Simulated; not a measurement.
# Timings for C8H10: MP2, CCSD(T) and more

C8H10 has 18 atoms, and is taken here with a charge of −1 and with spin multiplicity 2. A run at the CCSD(T)/3-21G level (92 basis functions) took 1.7 min, on 1 thread of an Arm Neoverse V2.

Neighbour distances: C–C 1.39 to 1.53 Å, C–H 1.08 to 1.09 Å. Single points, computed with an electronic-structure code. Settings: 3-21G (92 functions); unrestricted. Each run used 1 thread of an Arm Neoverse V2.
- MP2 (8 frozen orbitals): 9.9 s; energy −307.63671 hartree, correlation energy −0.69265 hartree
- CCSD (8 frozen orbitals): 65 s; energy −307.70528 hartree, correlation energy −0.76123 hartree
- CCSD(T) (8 frozen orbitals): 1.7 min; energy −307.73212 hartree, correlation energy −0.78807 hartree

No ratio to MP2 is drawn for CCSD or CCSD(T), because of searches for a lower state. MP2 gives 88 % of the correlation energy of CCSD(T).

The CCSD(T) run was launched with `dft run molecule.yaml --threads 1 --pin off --max-ram 3480MiB --events-out events.jsonl --progress --plain --runs-dir runs`.

Each time is the wall time of a single run on a shared host, where other jobs can slow it. The times of the program are those of a development build of December 2026. Unless noted, its times include a search for a lower state from other starts. The results hold for the settings shown, and need not be converged.
